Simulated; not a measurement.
# C2H9N2V at 2 levels of theory: results, times and hardware

C2H9N2V has 14 atoms, and is taken here as neutral and with spin multiplicity 3, which need not be its ground state. A run at the r²SCAN-D4/def2-SVP level (132 basis functions) needed 8.1 s, on 2 threads of an Arm Neoverse V2.

Neighbour distances include: V–N 1.75 Å, V–C 2.04 to 2.72 Å, C–N 1.44 Å, N–H 1.02 Å. Single points, run with an electronic-structure code. Settings: unrestricted. Each one ran with 2 threads of an Arm Neoverse V2.

| Method | Basis | Energy (hartree) | Wall time | Notes |
| --- | --- | --- | --- | --- |
| r²SCAN-D4 | def2-SVP (132 functions) | −1134.73100 | 8.1 s | no search from other starts |
| HF | STO-3G (47 functions) | −1120.70854 | 1.8 s |  |

No ratio is drawn from the two times, since the runs differ in settings.

The r²SCAN-D4/def2-SVP run was launched with `dft run input.yaml --threads 2 --pin off --max-ram 6090MiB --events-out events.jsonl --progress --plain --runs-dir runs`.

Each time is the wall time of a single run on a host shared with other jobs, which makes it rough. The times of the program are those of a development build of December 2026. Unless noted, its times include a search for a lower state from other starts. The results hold for the settings shown, and need not be converged.
